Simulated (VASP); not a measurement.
# How long does HSE06 take for Hf2BCPO2?

The system is an interface cell of composition Hf2BCPO2. A run at the HSE06 level (7 atoms, 6×6×1 k mesh) took 1.9 h in VASP, with 1 MPI rank on an Intel Xeon.

Cell: 7 atoms, edges of 3.227, 3.227 and 22.780 Å, angles of 90°, 90° and 120°. Single points with forces and stress, computed with VASP 6.6.1. Settings: no spin polarisation.
- PBE (plane waves to 520 eV with PAW (B, C, Hf_pv, O, P); 12×12×1 mesh): 4.5 min with 1 MPI rank on an Intel Xeon Platinum 8481C (Sapphire Rapids); gap 0.84 eV, largest force 0.161 eV/Å
- r²SCAN+rVV10 (plane waves to 580 eV with PAW (B, C, Hf_pv, O, P); 12×12×1 mesh): 20 min with 1 MPI rank on an Intel Xeon; gap 1.02 eV, largest force 0.186 eV/Å
- HSE06 (plane waves to 520 eV with PAW (B, C, Hf_pv, O, P); 6×6×1 mesh): 1.9 h with 1 MPI rank on an Intel Xeon; gap 1.31 eV, largest force 0.373 eV/Å

No ratio to PBE is drawn for r²SCAN+rVV10 or HSE06, since the runs differ in hardware and settings. The times of r²SCAN+rVV10 and HSE06 include a first step with PBE, which took 3.6 min and 58 s.

Each step of the HSE06 run was launched with `mpirun -np 1 vasp_std > vasp.out`.

Each time is the wall time of a single run on a shared host, where other jobs can slow it. Gaps lie between the cell's highest filled and lowest empty level on the k mesh. Results belong to these settings; their convergence is not shown here.
